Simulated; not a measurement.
# Sn2GeH6 at 2 levels of theory: results, times and hardware

Sn2GeH6 has 9 atoms, and is taken here as neutral and with spin multiplicity 1. A run at the r²SCAN-D4/def2-SVP level (114 basis functions) finished in 1.3 s, on 2 threads of an Intel Xeon 6975P-C (Granite Rapids). Every run below took under ten seconds.

Neighbour distances: Sn–H 1.81 to 2.07 Å, Ge–H 1.60 to 1.87 Å. Single points, run with an electronic-structure code. Each one ran with 2 threads of an Intel Xeon 6975P-C (Granite Rapids).

| Method | Basis | Energy (hartree) | HOMO–LUMO gap (eV) | Wall time | Notes |
| --- | --- | --- | --- | --- | --- |
| r²SCAN-D4 | def2-SVP (114 functions) | −2509.02629 | 2.90 | 1.3 s | no search from other starts; core potential |
| HF | STO-3G (78 functions) | −13981.62830 | – | 0.86 s |  |

No cost ratio is given, since the runs differ in settings.

The r²SCAN-D4/def2-SVP run was launched with `dft run input.yaml --threads 2 --pin off --max-ram 4350MiB --events-out events.jsonl --progress --plain --runs-dir runs`.

Times are wall-clock times, each measured once on a host shared with other jobs, which makes it rough. The times of the program are those of a development build of December 2026. Unless noted, its times include a search for a lower state from other starts. Results belong to these settings; their convergence is not shown here.
